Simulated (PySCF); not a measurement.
# What TPSS and ωB97X cost for PbNH3Br3

PbNH3Br3 has 8 atoms, and is taken here with a charge of +1 and with spin multiplicity 1. A run at the ωB97X level (151 basis functions) finished in 34 s in PySCF, on 4 threads of an Intel Xeon at 2.5 GHz (Skylake/Cascade Lake), building on an earlier run. Every run below took under a minute.

Neighbour distances: Pb–Br 2.52 Å, Pb–N 2.38 Å, N–H 1.03 Å. Single points with forces, computed with PySCF 2.14.0. Settings: Pb def2-SVP with ECP60, Br def2-SVP, N def2-SVP, H def2-SVP (151 functions); density fitting; started from an earlier run. Each one ran with 4 threads of an Intel Xeon at 2.5 GHz (Skylake/Cascade Lake).
- TPSS: 32 s; energy −7970.46070 hartree, HOMO–LUMO gap 2.09 eV
- ωB97X: 34 s; energy −7970.86505 hartree, HOMO–LUMO gap 8.14 eV

No ratio is drawn from the two times, because of a start from an earlier run.

The ωB97X run was launched with `OMP_NUM_THREADS=4 python run.py`.

Each time is the wall time of a single run on a shared host, where other jobs can slow it. The results hold for the settings shown, and need not be converged.
